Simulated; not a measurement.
# How long does CCSD(T) take for Tl2Cl?

Tl2Cl has 3 atoms, and is taken here with a charge of +1 and with spin multiplicity 1. A run at the CCSD(T)/def2-TZVPP level (142 basis functions) needed 3.4 s, on 4 threads of an Intel Xeon 6975P-C (Granite Rapids), building on an earlier run. Every run below took under ten seconds.

Neighbour distances: Tl–Cl 2.72 Å. Single points, computed with an electronic-structure code. Settings: no search from other starts; core potential; started from an earlier run. Each run used 4 threads of an Intel Xeon 6975P-C (Granite Rapids).

| Method | Basis | Energy (hartree) | Correlation energy (hartree) | HOMO–LUMO gap (eV) | Wall time | Notes |
| --- | --- | --- | --- | --- | --- | --- |
| LDA | def2-TZVP (137 functions) | −803.19084 | – | 4.64 | 0.35 s |  |
| PBE-D4 | def2-TZVP (137 functions) | −805.05670 | – | 4.65 | 0.55 s |  |
| r²SCAN-D4 | def2-TZVP (137 functions) | −805.29412 | – | 5.22 | 1.1 s |  |
| B3LYP-D4 | def2-TZVP (137 functions) | −805.31820 | – | 5.86 | 1.1 s |  |
| BHLYP-D4 | def2-TZVP (137 functions) | −804.92928 | – | 7.81 | 1.1 s |  |
| PBE0-D4 | def2-TZVP (137 functions) | −805.01554 | – | 6.34 | 0.70 s |  |
| MP2 | def2-TZVP (137 functions) | −803.38207 | −0.89437 | – | 0.70 s | 13 frozen orbitals |
| RPA@PBE | def2-TZVP (137 functions) | −803.62108 | −1.17784 | – | 1.2 s | 13 frozen orbitals |
| CCSD(T) | def2-TZVPP (142 functions) | −803.36822 | −0.88051 | – | 3.4 s | 13 frozen orbitals |

No ratio to PBE-D4/def2-TZVP is drawn for the higher levels, because of different settings or a start from an earlier run.

The CCSD(T)/def2-TZVPP run was launched with `dft run in.yaml --threads 4 --pin off --events-out ev --progress --plain --max-ram 3916MiB`.

Times are wall-clock times, each measured once on a shared host, where other jobs can slow it. The program was a development build of December 2026, and later builds may differ in speed. The results hold for the settings shown, and need not be converged.
